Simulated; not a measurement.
# What PBE and HSE06 cost for TiCdO3

The system is a crystal of composition TiCdO3. A run at the HSE06 level (5 atoms, 4×4×4 k mesh) needed 11 s, on 4 threads of an Arm Neoverse V2.

Cell: 5 atoms, space group Pm-3m, edges of 3.844 Å, angles of 90°, 11.36 Å³ per atom. Single points with forces and stress, run with an electronic-structure code. Settings: no spin polarisation.

| Method | Basis | k mesh | Gap (eV) | Pressure (GPa) | Wall time | Hardware | Notes |
| --- | --- | --- | --- | --- | --- | --- | --- |
| PBE | PAW, 420 eV | 6×6×6 | 0.07 | 5.6 | 2.9 s | 2 threads, Arm Neoverse N1 | also bands on a path and fields on a grid |
| PBEsol | PAW, 420 eV | 4×4×4 | none | −1.0 | 0.72 s | 4 threads, Arm Neoverse V2 | also fields on a grid |
| r²SCAN | PAW, 500 eV | 6×6×6 | 0.64 | 0.0 | 6.9 s | 2 threads, Arm Neoverse N1 | also bands on a path |
| HSE06 | PAW, 420 eV | 4×4×4 | 1.50 | −1.5 | 11 s | 4 threads, Arm Neoverse V2 | also fields on a grid |
| PBE0 | PAW, 420 eV | 4×4×4 | 2.20 | −1.6 | 68 s | 1 × NVIDIA H100 + 2 threads, AMD EPYC 7R13 (Zen 3) | also bands on a path and fields on a grid |

No ratio to PBE is drawn for r²SCAN, HSE06 or PBE0, since the runs differ in hardware or settings. HSE06 gives a gap of 1.50 eV where PBEsol gives none.

Starting cell: 5 atoms, space group Pm-3m, edges of 3.881 Å, angles of 90°, 11.69 Å³ per atom. Relaxations of cell and atoms, run with an electronic-structure code. Settings: a 6×6×6 k mesh; no spin polarisation. Each one ran with 2 threads of an AMD EPYC 7R13 (Zen 3).

| Method | Basis | Relaxed volume (Å³/atom) | Gap (eV) | Wall time |
| --- | --- | --- | --- | --- |
| PBEsol | PAW, 420 eV | 11.29 | none | 3.8 s |
| r²SCAN | PAW, 500 eV | 11.36 | 0.64 | 6.2 s |

No cost ratio is given, since the runs differ in settings.

The HSE06 run was launched with `dft run input.yaml --threads 4 --pin off --max-ram 4608MiB --backend cpu --events-out ev --progress --plain --runs-dir out`.

Each time is the wall time of a single run on a host shared with other jobs, which makes it rough. Other jobs may have used the GPU too. The times of the program are those of a development build of December 2026. Gaps are read on the k mesh, which can miss the band edges. The results hold for the settings shown, and need not be converged.
